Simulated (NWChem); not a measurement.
# What HF and B3LYP cost for GeOF3

GeOF3 (SMILES [O][Ge]([F])([F])[F]) has 5 atoms, and is taken here as neutral and with spin multiplicity 2. A run at the B3LYP/6-31G* level (95 basis functions) took 32 s in NWChem, on 1 thread of an Intel Xeon Platinum 8559C (Emerald Rapids). Every run below took under five minutes.

Neighbour distances: Ge–F 1.70 Å, Ge–O 1.77 Å. Single points with forces, run with NWChem 7.3.0. Settings: unrestricted.
- HF (6-31G*, 88 functions): 2.1 min on 1 thread of an AMD EPYC 9R14 (Zen 4); energy −2448.32656 hartree, dipole 0.37 D
- B3LYP (6-31G*, 95 functions; Cartesian functions): 32 s on 1 thread of an Intel Xeon Platinum 8559C (Emerald Rapids); energy −2451.54136 hartree, dipole 0.25 D
- PBE0 (def2-SVP): 31 s on 1 thread of an AMD EPYC 9R14 (Zen 4); energy −2450.60996 hartree

No ratio to HF/6-31G* is drawn for B3LYP/6-31G* or PBE0/def2-SVP, since the runs differ in hardware or settings.

The B3LYP/6-31G* run was launched with `nwchem calc.nw > calc.out`.

Times are wall-clock times, each measured once on a shared host, where other jobs can slow it. Results belong to these settings; their convergence is not shown here.
